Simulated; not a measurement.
# How long does r²SCAN take for TiNi3?

The system is a crystal of composition TiNi3. A relaxation of cell and atoms at the r²SCAN level (8 atoms, 8×8×8 k mesh) finished in 3.0 min, on 1 thread of an Arm Neoverse V1. Every run below took under five minutes.

Starting cell: 8 atoms, space group Pm-3n, edges of 4.565 Å, angles of 90°, 11.89 Å³ per atom. Relaxations of cell and atoms, run with an electronic-structure code. Settings: an 8×8×8 k mesh; no spin polarisation.
- PBE (plane waves to 420 eV with PAW): 97 s on 1 thread of an Intel Xeon Platinum 8259CL (Cascade Lake); relaxed volume 12.13 Å³/atom, no gap
- r²SCAN (plane waves to 500 eV with PAW): 3.0 min on 1 thread of an Arm Neoverse V1; relaxed volume 11.73 Å³/atom, no gap

No ratio is drawn from the two times, since the runs differ in hardware and settings.

The r²SCAN run was launched with `dft run input.yaml --threads 1 --pin off --max-ram 3072MiB --backend cpu --events-out ev --progress --plain --runs-dir out`.

Each time is the wall time of a single run on a host shared with other jobs, which makes it rough. The program was a development build of December 2026, and later builds may differ in speed. The results hold for the settings shown, and need not be converged.
